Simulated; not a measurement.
# K5CuSb2 at 4 levels of theory: results, times and hardware

The system is a crystal of composition K5CuSb2. A run at the HSE06 level (8 atoms, 4×4×4 k mesh) took 7.0 min, on 4 threads of an Arm Neoverse V2. Every run below took under ten minutes.

Cell: 8 atoms, space group R-3m, edges of 9.975 Å, angles of 34.6°, 35.78 Å³ per atom. Single points with forces and stress, computed with an electronic-structure code. Settings: no spin polarisation.
- PBE (plane waves to 420 eV with PAW; 6×6×6 mesh; also bands on a path): 17 s on 4 threads of an Arm Neoverse V2; gap 0.82 eV, pressure 0.6 GPa, largest force 0.168 eV/Å
- r²SCAN (plane waves to 500 eV with PAW; 4×4×4 mesh): 17 s on 2 threads of an Arm Neoverse V1; gap 1.28 eV, pressure 0.0 GPa, largest force 0.003 eV/Å
- HSE06 (plane waves to 420 eV with PAW; 4×4×4 mesh; also bands on a path and fields on a grid): 7.0 min on 4 threads of an Arm Neoverse V2; gap 1.41 eV, pressure 0.3 GPa, largest force 0.097 eV/Å
- PBE0 (plane waves to 420 eV with PAW; 4×4×4 mesh; also bands on a path): 6.7 min on 4 threads of an Arm Neoverse V2; gap 2.01 eV, pressure 0.3 GPa, largest force 0.090 eV/Å

No ratio to PBE is drawn for r²SCAN, HSE06 or PBE0, since the runs differ in hardware or settings.

Starting cell: 8 atoms, space group R-3m, edges of 10.087 Å, angles of 34.6°, 36.93 Å³ per atom. Relaxation of cell and atoms, computed with an electronic-structure code. Settings: plane waves to 500 eV with PAW; a 4×4×4 k mesh; no spin polarisation. r²SCAN took 41 s on 4 threads of an Arm Neoverse V2. Result: relaxed volume 35.78 Å³/atom, gap 1.28 eV.

The HSE06 run was launched with `dft run input.yaml --threads 4 --pin off --max-ram 5529MiB --backend cpu --events-out ev --progress --plain --runs-dir out`.

Times are wall-clock times, each measured once on a shared host, where other jobs can slow it. The program was a development build of December 2026, and later builds may differ in speed. Gaps are read on the k mesh, which can miss the band edges. The results hold for the settings shown, and need not be converged.
